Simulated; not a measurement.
# The cost of calculations on MgAlSiH5O

MgAlSiH5O has 9 atoms, and is taken here as neutral and with spin multiplicity 1. A run at the r²SCAN-D4/def2-SVP level (93 basis functions) finished in 1.8 s, on 2 threads of an Arm Neoverse V2.

Neighbour distances include: Al–Si 2.54 Å, Mg–Al 2.73 Å, Si–O 1.63 Å, Al–O 1.84 Å. Single points, run with an electronic-structure code. Each one ran with 2 threads of an Arm Neoverse V2.

| Method | Basis | Energy (hartree) | Wall time | Notes |
| --- | --- | --- | --- | --- |
| r²SCAN-D4 | def2-SVP (93 functions) | −809.82754 | 1.8 s | no search from other starts |
| HF | STO-3G (37 functions) | −798.50498 | 0.12 s |  |

No ratio is drawn from the two times, since the runs differ in settings.

The r²SCAN-D4/def2-SVP run was launched with `dft run input.yaml --threads 2 --pin off --max-ram 4350MiB --events-out events.jsonl --progress --plain --runs-dir runs`.

Times are wall-clock times, each measured once on a host shared with other jobs, which makes it rough. The times of the program are those of a development build of December 2026. Unless noted, its times include a search for a lower state from other starts. Results belong to these settings; their convergence is not shown here.
